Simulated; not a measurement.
# Timings for CH4AlS: PBE, CCSD(T) and more

CH4AlS has 7 atoms, and is taken here with a charge of +1 and with spin multiplicity 1. A run at the CCSD(T)/def2-TZVPP level (171 basis functions) finished in 18 s, on 2 threads of an Arm Neoverse V2. Every run below took under a minute.

Neighbour distances include: Al–S 2.43 Å, C–S 1.64 Å, S–H 1.35 Å, Al–H 1.56 Å. Single points, run with an electronic-structure code. Settings: def2-TZVPP (171 functions). Each run used 2 threads of an Arm Neoverse V2.

| Method | Energy (hartree) | Correlation energy (hartree) | HOMO–LUMO gap (eV) | Wall time | Notes |
| --- | --- | --- | --- | --- | --- |
| PBE-D4 | −680.39718 | – | – | 1.5 s |  |
| r²SCAN-D4 | −680.67687 | – | – | 3.3 s |  |
| B3LYP-D4 | −680.81131 | – | – | 2.2 s |  |
| PBE0-D4 | −680.45360 | – | 4.10 | 2.1 s |  |
| ωB97M-V | −680.69280 | – | – | 7.0 s |  |
| CCSD(T) | −679.75932 | −0.45352 | – | 18 s | 11 frozen orbitals |

With matching settings and hardware, r²SCAN-D4 took about 2.2 times as long as PBE-D4, ωB97M-V about 4.7 times and CCSD(T) about 12 times.

The CCSD(T) run was launched with `dft run in.yaml --threads 2 --pin off --events-out ev --progress --plain --max-ram 4352MiB`.

Each time is the wall time of a single run on a host shared with other jobs, which makes it rough. The times of the program are those of a development build of December 2026. Unless noted, its times include a search for a lower state from other starts. The results hold for the settings shown, and need not be converged.
